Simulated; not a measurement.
# BGeNHF3: results and run times by method

BGeNHF3 (SMILES FB=[N][GeH]([F])[F]) has 7 atoms, and is taken here as neutral and with spin multiplicity 1. A run at the r²SCAN-D4/def2-SVP level (107 basis functions) took 1.2 s, on 2 threads of an Intel Xeon 6975P-C (Granite Rapids). Every run below took under ten seconds.

Neighbour distances include: Ge–F 1.72 Å, Ge–N 1.76 Å, B–F 1.27 Å, B–N 1.26 Å. Single points, computed with an electronic-structure code. Hardware for each run: 2 threads of an Intel Xeon 6975P-C (Granite Rapids).
- r²SCAN-D4 (def2-SVP, 107 functions; no search from other starts): 1.2 s; energy −2456.15576 hartree, HOMO–LUMO gap 7.68 eV
- HF (STO-3G, 44 functions): 0.16 s; energy −2424.68721 hartree

No ratio is drawn from the two times, since the runs differ in settings.

The r²SCAN-D4/def2-SVP run was launched with `dft run input.yaml --threads 2 --pin off --max-ram 4350MiB --events-out events.jsonl --progress --plain --runs-dir runs`.

Each time is the wall time of a single run on a host shared with other jobs, which makes it rough. The times of the program are those of a development build of December 2026. Unless noted, its times include a search for a lower state from other starts. The results hold for the settings shown, and need not be converged.
